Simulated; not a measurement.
What PBE and CCSD(T) cost for H4TeO

H4TeO (SMILES O.[TeH2]) has 6 atoms, and is taken here as neutral and with spin multiplicity 1. A run at the CCSD(T)/def2-TZVPPD level (167 basis functions) needed 46 s, on 2 threads of an Arm Neoverse V1. Every run below took under a minute.

Neighbour distances: Te–H 1.65 to 1.66 Å, O–H 0.96 Å. No bond of normal length joins H2O and H2Te, which come within 2.98 Å. Single points, computed with an electronic-structure code. Settings: core potential. Each run used 2 threads of an Arm Neoverse V1.

Method     Basis                        Energy (hartree)  Correlation energy (hartree)  Wall time  Notes
PBE-D4     def2-TZVPPD (167 functions)  −345.58862        –                             1.6 s
revPBE-D4  def2-TZVPPD (167 functions)  −345.71015        –                             1.6 s
B97M-V     def2-TZVPPD (167 functions)  −345.64629        –                             6.0 s
r²SCAN-D4  def2-TZVPPD (167 functions)  −345.74400        –                             2.8 s
B3LYP-D4   def2-TZVPPD (167 functions)  −345.78209        –                             2.4 s
HSE06-D4   def2-TZVPPD (167 functions)  −345.60223        –                             2.2 s
ωB97M-V    def2-TZVPPD (167 functions)  −345.61386        –                             7.0 s
B2PLYP     def2-TZVPPD (167 functions)  −345.45178        –                             4.0 s      5 frozen orbitals
MP2        def2-QZVPPD (289 functions)  −345.14835        −0.92462                      9.0 s      5 frozen orbitals
CCSD(T)    def2-TZVPPD (167 functions)  −344.97758        −0.75889                      46 s       5 frozen orbitals

On like hardware and at like settings, ωB97M-V/def2-TZVPPD took about 4.5 times as long as PBE-D4/def2-TZVPPD, B2PLYP/def2-TZVPPD about 2.6 times and CCSD(T)/def2-TZVPPD about 29 times. No ratio to PBE-D4/def2-TZVPPD is drawn for MP2/def2-QZVPPD, since the runs differ in settings.

The CCSD(T)/def2-TZVPPD run was launched with:
    dft run in.yaml --threads 2 --pin off --events-out ev --progress --plain --max-ram 5222MiB

Each time is the wall time of a single run on a host shared with other jobs, which makes it rough. The program was a development build of December 2026, and later builds may differ in speed. Unless noted, its times include a search for a lower state from other starts. Results belong to these settings; their convergence is not shown here.
